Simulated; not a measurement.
CH4GaO2: results and run times by method

CH4GaO2 has 8 atoms, and is taken here with a charge of +1 and with spin multiplicity 1. A run at the r²SCAN-D4/def2-SVP level (94 basis functions) finished in 1.5 s, on 2 threads of an Arm Neoverse V2. Every run below took under ten seconds.

Neighbour distances: C–O 1.41 Å, O–H 0.97 Å, C–H 1.10 Å. No bond of normal length joins CH4O2 and Ga, which come within 2.38 Å. Single points, run with an electronic-structure code. Hardware for each run: 2 threads of an Arm Neoverse V2.

Method     Basis                    Energy (hartree)  Wall time  Notes
r²SCAN-D4  def2-SVP (94 functions)  −2115.08672       1.5 s      no search from other starts
HF         STO-3G (37 functions)    −2088.10554       1.8 s

No cost ratio is given, since the runs differ in settings.

The r²SCAN-D4/def2-SVP run was launched with:
    dft run input.yaml --threads 2 --pin off --max-ram 4350MiB --events-out events.jsonl --progress --plain --runs-dir runs

Each time is the wall time of a single run on a shared host, where other jobs can slow it. The times of the program are those of a development build of December 2026. Unless noted, its times include a search for a lower state from other starts. Results belong to these settings; their convergence is not shown here.
